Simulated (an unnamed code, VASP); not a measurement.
# La2ScN3 at 2 levels of theory: results, times and hardware

The system is a crystal of composition La2ScN3. A relaxation of cell and atoms at the r²SCAN+rVV10 level (6 atoms, 8×8×8 k mesh) finished in 8.6 min in the unnamed code, on 2 threads of an Arm Neoverse V1.

Starting cell: 6 atoms, space group Amm2, edges of 3.508, 3.322 and 8.997 Å, angles of 90°, 101.2° and 90°, 17.14 Å³ per atom. Relaxation of cell and atoms, run with the unnamed code. Settings: plane waves to 500 eV with PAW; an 8×8×8 k mesh; no spin polarisation. r²SCAN+rVV10 took 8.6 min on 2 threads of an Arm Neoverse V1. Result: relaxed volume 17.53 Å³/atom, no gap.

The cell is the same as at the start above. Single point with forces and stress, computed with VASP 6.6.1. Settings: plane waves to 600 eV with PAW (La, N, Sc_sv); a 6×6×4 k mesh; no spin polarisation; PBEsol, with 1 MPI rank on a virtual AMD Turin. Result: no gap, pressure 0.0 GPa, largest force 0.073 eV/Å.

A busy host probably lengthened the run of PBEsol.

The r²SCAN+rVV10 run was launched with `dft run input.yaml --threads 2 --pin off --max-ram 2211MiB --backend cpu --events-out ev --progress --plain --runs-dir out`.

Times are wall-clock times, each measured once on a host shared with other jobs, which makes it rough. The unnamed code was a development build of December 2026, and later builds may differ in speed. Results belong to these settings; their convergence is not shown here.
